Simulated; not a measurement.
# How long does RPA@PBE take for Ag2F2?

Ag2F2 has 4 atoms, and is taken here as neutral and with spin multiplicity 5, which need not be its ground state. A run at the RPA@PBE/def2-TZVP level (142 basis functions) took 4.6 s, on 4 threads of an Arm Neoverse V2, building on an earlier run. Every run below took under ten seconds.

Neighbour distances: Ag–Ag 3.40 Å, Ag–F 2.18 Å. Single points, run with an electronic-structure code. Settings: unrestricted; no search from other starts. Each one ran with 4 threads of an Arm Neoverse V2.

| Method | Basis | Energy (hartree) | Correlation energy (hartree) | Wall time | Notes |
| --- | --- | --- | --- | --- | --- |
| PBE-D4 | def2-TZVP (142 functions) | −493.41890 | – | 1.9 s | core potential; started from an earlier run |
| B97M-V | def2-TZVP (142 functions) | −493.47922 | – | 8.5 s | core potential; started from an earlier run |
| r²SCAN-D4 | def2-TZVP (142 functions) | −493.59817 | – | 5.0 s | core potential; started from an earlier run |
| HF | STO-3G (64 functions) | −10489.30023 | – | 1.1 s |  |
| HSE06-D4 | def2-TZVP (142 functions) | −493.33977 | – | 3.4 s | core potential; started from an earlier run |
| PBE0-D4 | def2-TZVP (142 functions) | −493.34964 | – | 3.0 s | core potential; started from an earlier run |
| r²SCANh-D4 | def2-TZVP (142 functions) | −493.54332 | – | 6.0 s | core potential; started from an earlier run |
| PBE-QIDH | def2-TZVP (142 functions) | −493.05053 | – | 5.5 s | 2 frozen orbitals; core potential; started from an earlier run |
| RPA@PBE | def2-TZVP (142 functions) | −492.93587 | −2.06770 | 4.6 s | 2 frozen orbitals; core potential; started from an earlier run |

No ratio to PBE-D4/def2-TZVP is drawn for the higher levels, because of a start from an earlier run.

The RPA@PBE/def2-TZVP run was launched with `dft run in.yaml --threads 4 --pin off --events-out ev --progress --plain --max-ram 3916MiB`.

Each time is the wall time of a single run on a shared host, where other jobs can slow it. The times of the program are those of a development build of December 2026. Results belong to these settings; their convergence is not shown here.
